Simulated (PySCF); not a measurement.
# The cost of calculations on C4BrF3O

C4BrF3O (SMILES O=c1c(Br)c1C(F)(F)F) has 9 atoms, and is taken here as neutral and with spin multiplicity 1. An NMR calculation at the PBE0/pcSseg-1 level (177 basis functions) took 40 s in PySCF, on 1 thread of an Arm Neoverse N1. Every run below took under a minute.

Neighbour distances: C–Br 1.83 Å, C–F 1.34 Å, C–O 1.18 Å, C–C 1.36 to 1.49 Å. NMR calculations, run with PySCF 2.14.0 (with in-house routines). Settings: pcSseg-1 (177 functions); density fitting. Hardware for each run: 1 thread of an Arm Neoverse N1.
- HCTH407 (continuum solvent, tetrahydrofuran): 49 s; mean C shielding 36.7 ppm, HOMO–LUMO gap 3.68 eV
- PBE0 (also field gradients): 40 s; mean C shielding 35.0 ppm, HOMO–LUMO gap 5.78 eV

No ratio is drawn from the two times, since the runs differ in settings.

Each time is the wall time of a single run on a host shared with other jobs, which makes it rough. The results hold for the settings shown, and need not be converged.
